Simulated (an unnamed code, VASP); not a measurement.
# Zn3PBr3: PBEsol and r²SCAN

The system is a crystal of composition Zn3PBr3. A relaxation of cell and atoms at the r²SCAN+rVV10 level (7 atoms, 6×6×4 k mesh) finished in 2.7 min in the unnamed code, on 4 threads of an Arm Neoverse V1.

Starting cell: 7 atoms, space group Cm, edges of 6.924, 6.924 and 6.947 Å, angles of 100.2°, 100.2° and 33.3°, 25.68 Å³ per atom. Relaxation of cell and atoms, computed with the unnamed code. Further output: fields on a grid. Settings: plane waves to 500 eV with PAW; a 6×6×4 k mesh; no spin polarisation. r²SCAN+rVV10 took 2.7 min on 4 threads of an Arm Neoverse V1. Result: relaxed volume 25.45 Å³/atom, gap 2.00 eV.

The cell is the same as at the start above. Single point with forces, stress and fields on a grid, computed with VASP 6.6.1. Settings: plane waves to 500 eV with PAW (Br, P, Zn); a 6×6×4 k mesh; no spin polarisation; PBEsol. Result: gap 1.44 eV, pressure 0.1 GPa, largest force 0.020 eV/Å.

The r²SCAN+rVV10 run was launched with `dft run input.yaml --threads 4 --pin off --max-ram 4608MiB --backend cpu --events-out ev --progress --plain --runs-dir out`.

Times are wall-clock times, each measured once on a shared host, where other jobs can slow it. The unnamed code was a development build of December 2026, and later builds may differ in speed. Gaps are read on the k mesh, which can miss the band edges. The results hold for the settings shown, and need not be converged.
